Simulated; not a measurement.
How long does HSE06 take for LiPd2BiO4?

The system is a crystal of composition LiPd2BiO4. A run at the HSE06 level (16 atoms, 2×2×4 k mesh) finished in 2.0 min, on 6 threads of an AMD EPYC 9R14 (Zen 4).

Cell: 16 atoms, space group P4/nmm, edges of 6.910, 6.910 and 4.362 Å, angles of 90°, 13.02 Å³ per atom. Single points with forces, stress, DOS, Bader charges, populations and fields on a grid, run with an electronic-structure code. Settings: no spin polarisation. Each run used 6 threads of an AMD EPYC 9R14 (Zen 4).

Method  Basis                         k mesh  Gap (eV)  Pressure (GPa)  Largest force (eV/Å)  Wall time  Notes
r²SCAN  PAW (an earlier set), 500 eV  4×4×6   0.60      0.0             0.001                 39 s       also bands on a path
HSE06   PAW (an earlier set), 420 eV  2×2×4   1.67      −2.0            0.797                 2.0 min    also bands on a path
PBE0    PAW (an earlier set), 420 eV  2×2×4   2.37      −2.0            0.828                 60 s

No ratio to r²SCAN is drawn for HSE06 or PBE0, since the runs differ in settings.

Starting cell: 16 atoms, space group P4/nmm, edges of 6.911, 6.911 and 4.356 Å, angles of 90°, 13.00 Å³ per atom. Relaxation of cell and atoms, computed with an electronic-structure code. Settings: plane waves to 500 eV with PAW (an earlier set); a 4×4×6 k mesh; no spin polarisation. r²SCAN took 48 s on 6 threads of an AMD EPYC 9R14 (Zen 4). Result: relaxed volume 13.02 Å³/atom, gap 0.60 eV.

The HSE06 run was launched with:
    dft run input.yaml --threads 6 --pin off --max-ram 14336MiB --backend cpu --events-out ev --progress --plain --runs-dir out

Each time is the wall time of a single run on a host shared with other jobs, which makes it rough. The times of the program are those of a development build of December 2026. Gaps are read on the k mesh, which can miss the band edges. The results hold for the settings shown, and need not be converged.
